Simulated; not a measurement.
C2H6GeO2 at 11 levels of theory: results, times and hardware

C2H6GeO2 (SMILES [CH3][GeH2][O]C=O) has 11 atoms, and is taken here as neutral and with spin multiplicity 1. A run at the CCSD(T)/def2-TZVPP level (256 basis functions) finished in 5.6 min, on 4 threads of an Arm Neoverse V1.

Neighbour distances include: Ge–O 1.85 Å, Ge–C 1.94 Å, C–O 1.20 to 1.32 Å, Ge–H 1.53 to 1.54 Å. Single points, run with an electronic-structure code. Each run used 4 threads of an Arm Neoverse V1.

Method     Basis                       Energy (hartree)  Correlation energy (hartree)  HOMO–LUMO gap (eV)  Dipole (D)  Wall time  Notes
BLYP-D4    def2-TZVPP (256 functions)  −2307.41742       –                             5.48                –           2.5 s
revPBE-D4  def2-TZVPP (256 functions)  −2307.19867       –                             5.50                –           2.5 s
B97M-V     def2-TZVPP (256 functions)  −2306.97820       –                             6.30                –           12 s
r²SCAN-D4  def2-TZVPP (256 functions)  −2307.28057       –                             6.08                1.88        6.0 s      also forces
HSE06-D4   def2-TZVPP (256 functions)  −2306.88207       –                             7.48                –           4.4 s
PBE0-D4    def2-TZVPP (256 functions)  −2306.89347       –                             8.28                –           3.9 s
ωB97X-V    def2-TZVPP (256 functions)  −2307.14480       –                             13.07               –           9.5 s
PBE-QIDH   def2-TZVPP (256 functions)  −2306.52907       –                             –                   –           7.5 s      13 frozen orbitals
MP2        def2-QZVPP (497 functions)  −2305.89274       −1.38005                      –                   –           33 s       13 frozen orbitals
RPA@PBE    def2-TZVPP (256 functions)  −2306.04982       −1.66998                      –                   –           7.0 s      13 frozen orbitals
CCSD(T)    def2-TZVPP (256 functions)  −2305.58417       −1.12407                      –                   –           5.6 min    13 frozen orbitals

With matching settings and hardware, PBE-QIDH/def2-TZVPP took about 3.0 times as long as BLYP-D4/def2-TZVPP, RPA@PBE/def2-TZVPP about 2.8 times and CCSD(T)/def2-TZVPP about 130 times. No ratio to BLYP-D4/def2-TZVPP is drawn for r²SCAN-D4/def2-TZVPP or MP2/def2-QZVPP, since the runs differ in settings.

Each time is the wall time of a single run on a shared host, where other jobs can slow it. The program was a development build of December 2026, and later builds may differ in speed. Unless noted, its times include a search for a lower state from other starts. The results hold for the settings shown, and need not be converged.
